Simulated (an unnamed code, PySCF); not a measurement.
What r²SCAN and CCSD(T) cost for C6H10Si

C6H10Si (SMILES CCC1=CC=C[SiH2]1) has 17 atoms, and is taken here as neutral and with spin multiplicity 1. A run at the CCSD(T)/def2-SVP level (152 basis functions) needed 26 s in the unnamed code, on 4 threads of an Arm Neoverse V2.

Neighbour distances: Si–C 1.87 to 1.89 Å, C–C 1.36 to 1.52 Å, Si–H 1.50 Å, C–H 1.09 to 1.11 Å. Single points, computed with the unnamed code. Each run used 4 threads of an Arm Neoverse V2.

Method   Basis                       Energy (hartree)  Correlation energy (hartree)  Wall time  Notes
MP2      def2-TZVPP (368 functions)  −523.12615        −1.10380                      9.0 s      11 frozen orbitals
CCSD(T)  def2-SVP (152 functions)    −522.68621        −1.01854                      26 s       11 frozen orbitals

No ratio is drawn from the two times, since the runs differ in settings.

Another geometry was used too. Neighbour distances: Si–C 1.88 to 1.90 Å, C–C 1.34 to 1.52 Å, Si–H 1.46 to 1.47 Å, C–H 1.08 to 1.10 Å. NMR calculation, computed with PySCF 2.14.0 (with in-house routines). Settings: pcSseg-1 (176 functions); density fitting; PBE0. Result: mean C shielding 79.2 ppm, mean H shielding 27.88 ppm, HOMO–LUMO gap 5.00 eV.

Another geometry was used too. Neighbour distances: Si–C 1.88 to 1.90 Å, C–C 1.34 to 1.53 Å, Si–H 1.46 Å, C–H 1.08 to 1.09 Å. Single point, run with the unnamed code. Settings: def2-SVP (152 functions); no search from other starts. r²SCAN-D4 took 1.9 s on 4 threads of an Arm Neoverse V2. Result: energy −523.67704 hartree.

The CCSD(T)/def2-SVP run was launched with:
    dft run input.yaml --threads 4 --pin off --max-ram 7830MiB --events-out events.jsonl --progress --plain --runs-dir runs

Times are wall-clock times, each measured once on a shared host, where other jobs can slow it. The unnamed code was a development build of December 2026, and later builds may differ in speed. Unless noted, its times include a search for a lower state from other starts. The results hold for the settings shown, and need not be converged.
